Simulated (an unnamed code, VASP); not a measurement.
# HBr at 2 levels of theory: results, times and hardware

The system is a crystal of composition HBr. A relaxation of cell and atoms at the r²SCAN+rVV10 level (4 atoms, 12×12×4 k mesh) finished in 31 min in VASP, with 1 MPI rank on an AMD EPYC (Zen 5).

Starting cell: 4 atoms, space group P6_3/mmc, edges of 3.355, 3.355 and 7.552 Å, angles of 90°, 90° and 120°, 18.41 Å³ per atom. Relaxation of cell and atoms, computed with VASP 6.6.1. Settings: plane waves to 550 eV with PAW (Br, H); a 12×12×4 k mesh; no spin polarisation. r²SCAN+rVV10 took 31 min with 1 MPI rank on an AMD EPYC (Zen 5). Result: relaxed volume 17.32 Å³/atom, gap 1.42 eV.

The time of r²SCAN+rVV10 includes a first relaxation with PBE, which took 2.4 min.

Starting cell: 4 atoms, space group P6_3mc, edges of 4.086, 4.086 and 6.637 Å, angles of 90°, 90° and 120°, 23.99 Å³ per atom. Relaxation of cell and atoms, run with the unnamed code. Settings: plane waves to 420 eV with PAW; a 6×6×4 k mesh; no spin polarisation. PBEsol result: relaxed volume 18.41 Å³/atom, gap 1.17 eV.

Each step of the r²SCAN+rVV10 run was launched with `mpirun -np 1 vasp_std > vasp.out`.

Each time is the wall time of a single run on a shared host, where other jobs can slow it. The unnamed code was a development build of December 2026. Gaps are read on the k mesh, which can miss the band edges. The results hold for the settings shown, and need not be converged.
